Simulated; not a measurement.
# The cost of calculations on Zn63AlS64

The system is a supercell of composition Zn63AlS64 with a charge of −1 per cell. A run at the HSE06 level (128 atoms, 1×1×1 shifted k mesh) needed 99 s, on one NVIDIA H100 GPU and 4 threads of an AMD EPYC 7R13 (Zen 3), building on an earlier run. Every run below took under five minutes.

Cell: 128 atoms, edges of 15.397 Å, angles of 60°, 20.16 Å³ per atom. Single points with forces, computed with an electronic-structure code. Settings: no spin polarisation. Each run used one NVIDIA H100 GPU and 4 threads of an AMD EPYC 7R13 (Zen 3).

| Method | Basis | k mesh | Gap (eV) | Largest force (eV/Å) | Wall time | Notes |
| --- | --- | --- | --- | --- | --- | --- |
| PBE | PAW (an earlier set), 420 eV | 2×2×2 shifted | 0.29 | 0.055 | 41 s | started from an earlier run; also populations and analysis of states |
| r²SCAN | PAW (an earlier set), 500 eV | 1×1×1 shifted | 0.87 | 0.028 | 12 s |  |
| HSE06 | PAW (an earlier set), 420 eV | 1×1×1 shifted | – | 0.113 | 99 s | started from an earlier run; also populations and analysis of states |

No ratio to PBE is drawn for r²SCAN or HSE06, since the runs differ in settings. At one k point in this cell, the results of HSE06 may be off.

Each time is the wall time of a single run on a host shared with other jobs, which makes it rough. Other jobs may have used the GPU too. The program was a development build of December 2026, and later builds may differ in speed. Gaps lie between the cell's highest filled and lowest empty level on the k mesh. Results belong to these settings; their convergence is not shown here.
